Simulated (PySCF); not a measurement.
# What KT3 and PBE0 cost for C3H11BFP

C3H11BFP (SMILES C[B-](C)(C)[PH2+]F) has 17 atoms, and is taken here as neutral and with spin multiplicity 1. An NMR calculation at the PBE0/pcSseg-1 level (164 basis functions) took 18 s in PySCF, on 1 thread of an Intel Xeon Platinum 8488C (Sapphire Rapids). Every run below took under a minute.

Neighbour distances include: P–F 1.61 Å, B–P 1.93 Å, B–C 1.62 to 1.65 Å, P–H 1.42 Å. NMR calculations, run with PySCF 2.14.0 (with in-house routines). Settings: pcSseg-1 (164 functions); density fitting. Hardware for each run: 1 thread of an Intel Xeon Platinum 8488C (Sapphire Rapids).

| Method | Mean C shielding (ppm) | Mean H shielding (ppm) | HOMO–LUMO gap (eV) | Wall time | Notes |
| --- | --- | --- | --- | --- | --- |
| KT3 | 176.8 | 30.18 | 5.26 | 27 s |  |
| PBE0 | 180.3 | 30.17 | 7.60 | 18 s | continuum solvent, water |

No ratio is drawn from the two times, since the runs differ in settings.

Each time is the wall time of a single run on a host shared with other jobs, which makes it rough. The results hold for the settings shown, and need not be converged.
